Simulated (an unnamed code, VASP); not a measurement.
Timings for ZnSi53: HSE06 and more

The system is a supercell of composition ZnSi53 with a charge of −1 per cell. A run at the HSE06 level (54 atoms, 1×1×1 shifted k mesh) took 39 s in the unnamed code, on one NVIDIA H100 GPU and 4 threads of an AMD EPYC 7R13 (Zen 3), building on an earlier run.

Cell: 54 atoms, edges of 11.603 Å, angles of 60°, 20.46 Å³ per atom. Single points with forces, computed with the unnamed code. Settings: spin-polarised; total moment held. Each one ran with one NVIDIA H100 GPU and 4 threads of an AMD EPYC 7R13 (Zen 3).

Method  Basis                         k mesh         Gap (eV)  Largest force (eV/Å)  Net moment (μB)  Wall time  Notes
r²SCAN  PAW (an earlier set), 500 eV  2×2×2 shifted  none      0.057                 1.00             5.1 s
HSE06   PAW (an earlier set), 420 eV  1×1×1 shifted  –         0.628                 –                39 s       started from an earlier run; also populations, field gradients and analysis of states

No ratio is drawn from the two times, since the runs differ in settings. At one k point in this cell, the results of HSE06 may be off.

Another structure of this composition: 54 atoms, edges of 11.513 Å, angles of 60°, 19.98 Å³ per atom. Single point with forces, stress and populations, computed with VASP 6.6.1. Settings: plane waves to 400 eV with PAW (Si, Zn); a 1×1×1 k mesh; spin-polarised; PBE. Result: largest force 0.347 eV/Å, net moment 1.01 μB.

A busy host probably lengthened the run of PBE.

Times are wall-clock times, each measured once on a shared host, where other jobs can slow it. Other jobs may have used the GPU too. The times of the unnamed code are those of a development build of December 2026. With spin, its times can include a search for a lower state. The results hold for the settings shown, and need not be converged.
